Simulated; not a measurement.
# Timings for Al16PN15: PBE, HSE06 and more

The system is a supercell of composition Al16PN15. A run at the HSE06 level (32 atoms, 1×1×1 shifted k mesh) took 4.6 s, on 8 threads of an AMD EPYC 9R45 (Zen 5), building on an earlier run. Every run below took under ten seconds.

Cell: 32 atoms, edges of 6.260, 6.260 and 10.035 Å, angles of 90°, 90° and 120°, 10.64 Å³ per atom. Single points with forces, computed with an electronic-structure code. Settings: a 1×1×1 shifted k mesh; no spin polarisation. Each run used 8 threads of an AMD EPYC 9R45 (Zen 5).

| Method | Basis | Gap (eV) | Largest force (eV/Å) | Wall time | Notes |
| --- | --- | --- | --- | --- | --- |
| LDA | PAW (an earlier set), 420 eV | 4.09 | 0.093 | 0.86 s |  |
| PBE | PAW (an earlier set), 550 eV | 4.20 | 0.034 | 1.0 s |  |
| r²SCAN | PAW (an earlier set), 500 eV | 4.77 | 0.129 | 1.4 s |  |
| HSE06 | PAW (an earlier set), 420 eV | 5.49 | 0.120 | 4.6 s | started from an earlier run; also populations and analysis of states |

No ratio to PBE is drawn for r²SCAN or HSE06, since the runs differ in settings. From LDA to HSE06 the gap goes from 4.09 to 5.49 eV.

The HSE06 run was launched with `dft run input.yaml --threads 8 --pin off --max-ram 18841MiB --backend cpu --events-out ev --progress --plain --runs-dir out`.

Each time is the wall time of a single run on a shared host, where other jobs can slow it. The program was a development build of December 2026, and later builds may differ in speed. Gaps lie between the cell's highest filled and lowest empty level on the k mesh. The 1×1×1 mesh is coarse, and a denser one would cost more. Results belong to these settings; their convergence is not shown here.
